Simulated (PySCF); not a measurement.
C5H10N2OSi at 2 levels of theory: results, times and hardware

C5H10N2OSi (SMILES C=N[SiH](C)OCCC#N) has 19 atoms, and is taken here as neutral and with spin multiplicity 1. An NMR calculation at the PBE0/pcSseg-1 level (210 basis functions) needed 2.3 min in PySCF, on 1 thread of an Intel Xeon at 2.5 GHz. Every run below took under five minutes.

Neighbour distances include: Si–O 1.67 Å, Si–N 1.75 Å, Si–C 1.86 Å, C–O 1.39 Å. NMR calculations, computed with PySCF 2.14.0 (with in-house routines). Settings: pcSseg-1 (210 functions); density fitting. Each one ran with 1 thread of an Intel Xeon at 2.5 GHz.

Method     Mean C shielding (ppm)  Mean H shielding (ppm)  HOMO–LUMO gap (eV)  Wall time  Notes
CAM-B3LYP  102.9                   27.77                   8.77                2.3 min
PBE0       105.6                   27.64                   6.13                2.3 min    also field gradients and fields on a grid

No cost ratio is given, since the runs differ in settings.

Each time is the wall time of a single run on a shared host, where other jobs can slow it. The results hold for the settings shown, and need not be converged.
